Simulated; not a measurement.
# GeClF4 at 2 levels of theory: results, times and hardware

GeClF4 has 6 atoms, and is taken here as neutral and with spin multiplicity 2. A geometry optimisation at the B3LYP-D4/def2-SVP level (106 basis functions) finished in 85 s, on 4 threads of an Arm Neoverse V1. Every run below took under five minutes.

Neighbour distances at the start: Ge–F 1.74 Å, Cl–F 1.59 Å. No bond of normal length joins GeF3 and ClF, which come within 2.88 Å. Geometry optimisation, run with an electronic-structure code. Settings: def2-SVP (106 functions); unrestricted. B3LYP-D4 took 85 s on 4 threads of an Arm Neoverse V1. Result: energy −2935.99023 hartree, dipole 0.67 D.

Neighbour distances at the start: Ge–F 1.72 Å, Cl–F 1.58 Å. No bond of normal length joins GeF3 and ClF, which come within 3.42 Å. Geometry optimisation, computed with an electronic-structure code. Settings: def2-SVP (106 functions); unrestricted. PBE0-D4 took 63 s on 4 threads of an Arm Neoverse V2. Result: energy −2935.10199 hartree, dipole 1.26 D.

The B3LYP-D4 run was launched with `dft run input.yaml --threads 4 --pin off --max-ram 5120MiB --backend cpu --events-out ev --progress --plain --runs-dir out`.

Each time is the wall time of a single run on a shared host, where other jobs can slow it. The program was a development build of December 2026, and later builds may differ in speed. Unless noted, its times include a search for a lower state from other starts. The results hold for the settings shown, and need not be converged.
